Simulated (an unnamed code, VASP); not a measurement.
# The cost of calculations on W15MoSe32

The system is a slab of composition W15MoSe32. A run at the HSE06 level (48 atoms, 1×1×1 k mesh) took 40 s in the unnamed code, on one NVIDIA GB200 GPU and 8 threads of an Arm Neoverse V2.

Cell: 48 atoms, edges of 13.081, 13.081 and 18.000 Å, angles of 90°, 90° and 120°. Single points with forces, populations and analysis of states, computed with the unnamed code. Settings: a 1×1×1 k mesh; no spin polarisation. Each one ran with one NVIDIA GB200 GPU and 8 threads of an Arm Neoverse V2.

| Method | Basis | Gap (eV) | Largest force (eV/Å) | Wall time |
| --- | --- | --- | --- | --- |
| r²SCAN | PAW, 500 eV | 2.41 | 0.117 | 6.4 s |
| HSE06 | PAW, 420 eV | 2.85 | 0.125 | 40 s |

No ratio is drawn from the two times, since the runs differ in settings.

The cell is the same as above. Single point with forces, stress and fields on a grid, run with VASP 6.6.1. Settings: plane waves to 400 eV with PAW (Mo_sv, Se, W_sv); a 1×1×1 k mesh; no spin polarisation. PBEsol result: gap 2.27 eV, largest force 0.078 eV/Å.

The HSE06 run was launched with `dft run in.yaml --threads 8 --pin off --max-ram 118750MiB --runs-dir r --events-out ev --progress --plain --backend cuda --devices 0, --max-vram 170GiB`.

Each time is the wall time of a single run on a host shared with other jobs, which makes it rough. Other jobs may have used the GPU too. The unnamed code was a development build of December 2026, and later builds may differ in speed. Gaps lie between the cell's highest filled and lowest empty level on the k mesh. Results belong to these settings; their convergence is not shown here.
